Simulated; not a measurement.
The cost of calculations on GeSiAsH5

GeSiAsH5 (SMILES [SiH]#[AsH][GeH3]) has 8 atoms, and is taken here as neutral and with spin multiplicity 1. A run at the r²SCAN-D4/def2-SVP level (107 basis functions) took 0.90 s, on 2 threads of an Intel Xeon 6975P-C (Granite Rapids).

Neighbour distances include: Ge–As 2.37 Å, Si–As 2.36 Å, As–H 1.52 Å, Ge–H 1.51 to 1.52 Å. Single points, computed with an electronic-structure code. Each one ran with 2 threads of an Intel Xeon 6975P-C (Granite Rapids).

Method     Basis                     Energy (hartree)  HOMO–LUMO gap (eV)  Wall time  Notes
r²SCAN-D4  def2-SVP (107 functions)  −4604.65835       1.96                0.90 s     no search from other starts
HF         STO-3G (50 functions)     −4549.53272       –                   0.20 s

No ratio is drawn from the two times, since the runs differ in settings.

The r²SCAN-D4/def2-SVP run was launched with:
    dft run input.yaml --threads 2 --pin off --max-ram 4350MiB --events-out events.jsonl --progress --plain --runs-dir runs

Each time is the wall time of a single run on a host shared with other jobs, which makes it rough. The program was a development build of December 2026, and later builds may differ in speed. Unless noted, its times include a search for a lower state from other starts. The results hold for the settings shown, and need not be converged.
